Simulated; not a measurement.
What revPBE0 and r²SCANh cost for GaBSi2H8S

GaBSi2H8S (SMILES [SiH3][SiH2]B[S][GaH2]) has 13 atoms, and is taken here as neutral and with spin multiplicity 3, which need not be its ground state. A run at the r²SCANh/x2c-TZVPPall level (317 basis functions) needed 53 s, on 4 threads of an Arm Neoverse V2. Every run below took under five minutes.

Neighbour distances include: Ga–S 2.29 Å, Si–Si 2.34 Å, B–S 1.76 Å, B–Si 2.00 Å. Single points with forces, run with an electronic-structure code. Settings: unrestricted. Each run used 4 threads of an Arm Neoverse V2.

Method   Basis                         Energy (hartree)  Dipole (D)  Wall time
revPBE0  ANO-RCC-VTZP (287 functions)  −2952.67655       1.87        66 s
r²SCANh  x2c-TZVPPall (317 functions)  −2952.81628       1.87        53 s

No ratio is drawn from the two times, since the runs differ in settings.

The r²SCANh/x2c-TZVPPall run was launched with:
    dft run in.yaml --threads 4 --pin off --events-out ev --progress --plain --max-ram 10444MiB

Each time is the wall time of a single run on a host shared with other jobs, which makes it rough. The times of the program are those of a development build of December 2026. Unless noted, its times include a search for a lower state from other starts. The results hold for the settings shown, and need not be converged.
